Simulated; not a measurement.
# How long does CCSD(T) take for CH5AgSi?

CH5AgSi (SMILES [SiH3][CH2][Ag]) has 8 atoms, and is taken here as neutral and with spin multiplicity 1. A run at the CCSD(T)/def2-TZVP level (138 basis functions) finished in 72 s, on 1 thread of an Arm Neoverse V1.

Neighbour distances: Ag–C 2.12 Å, Si–C 1.87 Å, Si–H 1.49 to 1.50 Å, C–H 1.10 Å. Single points, run with an electronic-structure code. Settings: core potential. Each run used 1 thread of an Arm Neoverse V1.

| Method | Basis | Energy (hartree) | Correlation energy (hartree) | HOMO–LUMO gap (eV) | Dipole (D) | Wall time | Notes |
| --- | --- | --- | --- | --- | --- | --- | --- |
| PBE0 | def2-TZVPD (165 functions) | −477.41470 | – | 4.25 | 3.14 | 8.7 s | also forces |
| CCSD(T) | def2-TZVP (138 functions) | −476.63588 | −0.81704 | – | – | 72 s | 6 frozen orbitals |

No cost ratio is given, since the runs differ in settings.

Another geometry was used too. Neighbour distances: Ag–C 2.15 Å, Si–C 1.90 Å, Si–H 1.47 Å, C–H 1.10 Å. Single point, computed with an electronic-structure code. Settings: def2-SVP (88 functions); no search from other starts; core potential. r²SCAN-D4 took 2.7 s on 1 thread of an Arm Neoverse V1. Result: energy −477.40796 hartree.

The CCSD(T)/def2-TZVP run was launched with `dft run input.yaml --threads 1 --pin off --max-ram 2610MiB --events-out events.jsonl --progress --plain --runs-dir runs`.

Times are wall-clock times, each measured once on a shared host, where other jobs can slow it. The program was a development build of December 2026, and later builds may differ in speed. Unless noted, its times include a search for a lower state from other starts. Results belong to these settings; their convergence is not shown here.
